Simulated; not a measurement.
# Timings for C2H3LiMgO: HF and r²SCAN

C2H3LiMgO has 8 atoms, and is taken here as neutral and with spin multiplicity 1. A run at the r²SCAN-D4/def2-SVP level (84 basis functions) finished in 2.1 s, on 2 threads of an Arm Neoverse V1. Every run below took under ten seconds.

Neighbour distances include: Mg–O 1.73 Å, Mg–C 1.98 Å, Li–Mg 2.79 Å, C–C 1.20 Å. Single points, run with an electronic-structure code. Each run used 2 threads of an Arm Neoverse V1.

| Method | Basis | Energy (hartree) | Wall time | Notes |
| --- | --- | --- | --- | --- |
| r²SCAN-D4 | def2-SVP (84 functions) | −360.46019 | 2.1 s | no search from other starts |
| HF | STO-3G (32 functions) | −354.83678 | 0.12 s |  |

No cost ratio is given, since the runs differ in settings.

The r²SCAN-D4/def2-SVP run was launched with `dft run input.yaml --threads 2 --pin off --max-ram 4350MiB --events-out events.jsonl --progress --plain --runs-dir runs`.

Times are wall-clock times, each measured once on a host shared with other jobs, which makes it rough. The times of the program are those of a development build of December 2026. Unless noted, its times include a search for a lower state from other starts. The results hold for the settings shown, and need not be converged.
